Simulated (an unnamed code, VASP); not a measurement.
# Timings for AlO: RPBE, B3LYP and more

The system is a crystal of composition AlO. A relaxation of cell and atoms at the B3LYP level (2 atoms, 5×5×5 k mesh) needed 25 s in the unnamed code, on one NVIDIA H100 GPU and 2 threads of an AMD EPYC 7R13 (Zen 3).

Starting cell: 2 atoms, space group Pm-3m, edges of 2.769 Å, angles of 90°, 10.62 Å³ per atom. Relaxations of cell and atoms, computed with the unnamed code. Settings: no spin polarisation.

| Method | Basis | k mesh | Relaxed volume (Å³/atom) | Gap (eV) | Wall time | Hardware | Notes |
| --- | --- | --- | --- | --- | --- | --- | --- |
| RPBE | PAW, 420 eV | 10×10×10 | 10.88 | none | 3.4 s | 2 threads, Arm Neoverse V1 | also fields on a grid |
| r²SCAN | PAW, 500 eV | 10×10×10 | 10.32 | none | 8.8 s | 2 threads, Intel Xeon Platinum 8259CL (Cascade Lake) |  |
| HF | PAW, 420 eV | 5×5×5 | 10.28 | none | 43 s | 1 × NVIDIA H100 + 2 threads, AMD EPYC 7R13 (Zen 3) |  |
| B3LYP | PAW, 420 eV | 5×5×5 | 10.50 | none | 25 s | 1 × NVIDIA H100 + 2 threads, AMD EPYC 7R13 (Zen 3) |  |
| HSE06 | PAW, 420 eV | 5×5×5 | 10.18 | none | 56 s | 1 × NVIDIA H100 + 2 threads, AMD EPYC 7R13 (Zen 3) |  |
| PBE0 | PAW, 420 eV | 5×5×5 | 10.17 | none | 33 s | 1 × NVIDIA H100 + 2 threads, AMD EPYC 7R13 (Zen 3) |  |

No ratio to RPBE is drawn for the higher levels, since the runs differ in hardware and settings. A busy host probably lengthened the run of HF.

The starting cell is the same as at the start above. Relaxations of cell and atoms, computed with VASP 6.6.1. Settings: plane waves to 600 eV with PAW (Al, O); no spin polarisation.

| Method | k mesh | Relaxed volume (Å³/atom) | Gap (eV) |
| --- | --- | --- | --- |
| r²SCAN | 10×10×10 | 10.26 | none |
| HF | 5×5×5 | 10.02 | none |
| HSE06 | 5×5×5 | 10.16 | none |

Each step of the HSE06 (VASP) run was launched with `mpirun -np 1 vasp_std > vasp.out`.

Each time is the wall time of a single run on a shared host, where other jobs can slow it. Other jobs may have used the GPU too. The times of the unnamed code are those of a development build of December 2026. The 5×5×5 mesh is coarse, and a denser one would cost more. Results belong to these settings; their convergence is not shown here.
